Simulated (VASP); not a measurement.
# Timings for LaAg3Al2: PBE, r²SCAN and more

The system is a crystal of composition LaAg3Al2. A relaxation of cell and atoms at the r²SCAN level (6 atoms, 6×6×8 k mesh) finished in 87 min in VASP, with 1 MPI rank on an Intel Xeon.

Starting cell: 6 atoms, space group Cmmm, edges of 5.637, 5.637 and 4.519 Å, angles of 90°, 90° and 121.9°, 20.32 Å³ per atom. Relaxations of cell and atoms, run with VASP 6.6.1. Settings: a 6×6×8 k mesh; no spin polarisation.

| Method | Basis | Relaxed volume (Å³/atom) | Gap (eV) | Wall time | Hardware |
| --- | --- | --- | --- | --- | --- |
| PBE | PAW (Ag, Al, La), 500 eV | 20.50 | none | 18 min | 1 MPI rank, AMD EPYC 7R13 (Zen 3) |
| PBEsol | PAW (Ag, Al, La), 600 eV | 19.58 | none | 28 min | 1 MPI rank, Intel Xeon |
| r²SCAN | PAW (Ag, Al, La), 600 eV | 20.12 | none | 87 min | 1 MPI rank, Intel Xeon |

No ratio to PBE is drawn for r²SCAN, since the runs differ in hardware and settings. The cell relaxes to 20.12 Å³ per atom with r²SCAN, against 19.58 with PBEsol. The time of r²SCAN includes a first step with PBE, which took 4.1 min. A busy host probably lengthened the run of PBE.

Each step of the r²SCAN run was launched with `mpirun -np 1 vasp_std > vasp.out`.

Each time is the wall time of a single run on a shared host, where other jobs can slow it. The results hold for the settings shown, and need not be converged.
